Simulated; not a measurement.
Timings for HfRe3Rh2Au2: PBE and r²SCAN

The system is a crystal of composition HfRe3Rh2Au2. A run at the r²SCAN level (8 atoms, 12×12×2 k mesh) needed 97 s, on 1 thread of an Arm Neoverse V2. Every run below took under five minutes.

Cell: 8 atoms, space group P-6m2, edges of 2.838, 2.838 and 18.385 Å, angles of 90°, 90° and 120°, 16.03 Å³ per atom. Single points with forces and stress, run with an electronic-structure code. Settings: a 12×12×2 k mesh; no spin polarisation. Each run used 1 thread of an Arm Neoverse V2.

Method  Basis        Gap (eV)  Pressure (GPa)  Largest force (eV/Å)  Wall time
PBE     PAW, 420 eV  none      0.1             0.022                 48 s
r²SCAN  PAW, 500 eV  none      −5.1            0.174                 97 s

No ratio is drawn from the two times, since the runs differ in settings.

The r²SCAN run was launched with:
    dft run input.yaml --threads 1 --pin off --max-ram 2560MiB --backend cpu --events-out ev --progress --plain --runs-dir out

Times are wall-clock times, each measured once on a shared host, where other jobs can slow it. The times of the program are those of a development build of December 2026. Results belong to these settings; their convergence is not shown here.
